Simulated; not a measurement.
# How long does r²SCAN take for Si3H4F2?

Si3H4F2 (SMILES F[SiH2][Si][SiH2]F) has 9 atoms, and is taken here as neutral and with spin multiplicity 1. A run at the r²SCAN-D4/def2-SVP level (102 basis functions) finished in 2.2 s, on 2 threads of an AMD EPYC 7R43 (Zen 3). Every run below took under ten seconds.

Neighbour distances: Si–Si 2.31 Å, Si–F 1.63 Å, Si–H 1.47 Å. Single points, computed with an electronic-structure code. Each one ran with 2 threads of an AMD EPYC 7R43 (Zen 3).

| Method | Basis | Energy (hartree) | HOMO–LUMO gap (eV) | Wall time | Notes |
| --- | --- | --- | --- | --- | --- |
| r²SCAN-D4 | def2-SVP (102 functions) | −1069.98049 | 1.28 | 2.2 s | no search from other starts |
| HF | STO-3G (41 functions) | −1055.15639 | – | 0.37 s |  |

No cost ratio is given, since the runs differ in settings.

The r²SCAN-D4/def2-SVP run was launched with `dft run input.yaml --threads 2 --pin off --max-ram 4350MiB --events-out events.jsonl --progress --plain --runs-dir runs`.

Each time is the wall time of a single run on a host shared with other jobs, which makes it rough. The program was a development build of December 2026, and later builds may differ in speed. Unless noted, its times include a search for a lower state from other starts. The results hold for the settings shown, and need not be converged.
